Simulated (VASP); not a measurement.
Pt2As at 2 levels of theory: results, times and hardware

The system is a periodic cell of composition Pt2As. A run at the r²SCAN level (3 atoms, 3×3×1 k mesh) finished in 36 s in VASP, with 1 MPI rank on an AMD EPYC (Zen 5). Every run below took under a minute.

Cell: 3 atoms, space group P1, edges of 3.731, 3.779 and 5.633 Å, angles of 90.5°, 90.4° and 118.4°, 23.28 Å³ per atom. Single points with forces and stress, run with VASP 6.6.1. Settings: a 3×3×1 k mesh; no spin polarisation.

Method  Basis                 Gap (eV)  Pressure (GPa)  Largest force (eV/Å)  Wall time  Hardware
PBE     PAW (As, Pt), 500 eV  none      −4.6            1.961                 10 s       1 MPI rank, Intel Xeon Platinum 8488C (Sapphire Rapids)
r²SCAN  PAW (As, Pt), 550 eV  none      −7.6            1.902                 36 s       1 MPI rank, AMD EPYC (Zen 5)

No cost ratio is given, since the runs differ in hardware and settings. The forces show that the atoms are well away from equilibrium. The time of r²SCAN includes a first step with PBE, which took 7.3 s.

Each step of the r²SCAN run was launched with:
    mpirun -np 1 vasp_std > vasp.out

Times are wall-clock times, each measured once on a shared host, where other jobs can slow it. The 3×3×1 mesh is coarse, and a denser one would cost more. Results belong to these settings; their convergence is not shown here.
